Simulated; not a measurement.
# Timings for C3H7BCa: HF and r²SCAN

C3H7BCa has 12 atoms, and is taken here as neutral and with spin multiplicity 1. A run at the r²SCAN-D4/def2-SVP level (115 basis functions) needed 3.3 s, on 2 threads of an Arm Neoverse V1. Every run below took under ten seconds.

Neighbour distances include: Ca–C 2.74 Å, Ca–B 2.26 Å, C–C 1.34 to 1.50 Å, B–C 1.55 Å. Single points, run with an electronic-structure code. Each run used 2 threads of an Arm Neoverse V1.
- r²SCAN-D4 (def2-SVP, 115 functions; no search from other starts): 3.3 s; energy −820.57147 hartree
- HF (STO-3G, 40 functions): 0.22 s; energy −810.53698 hartree

No ratio is drawn from the two times, since the runs differ in settings.

The r²SCAN-D4/def2-SVP run was launched with `dft run input.yaml --threads 2 --pin off --max-ram 4350MiB --events-out events.jsonl --progress --plain --runs-dir runs`.

Each time is the wall time of a single run on a host shared with other jobs, which makes it rough. The times of the program are those of a development build of December 2026. Unless noted, its times include a search for a lower state from other starts. Results belong to these settings; their convergence is not shown here.
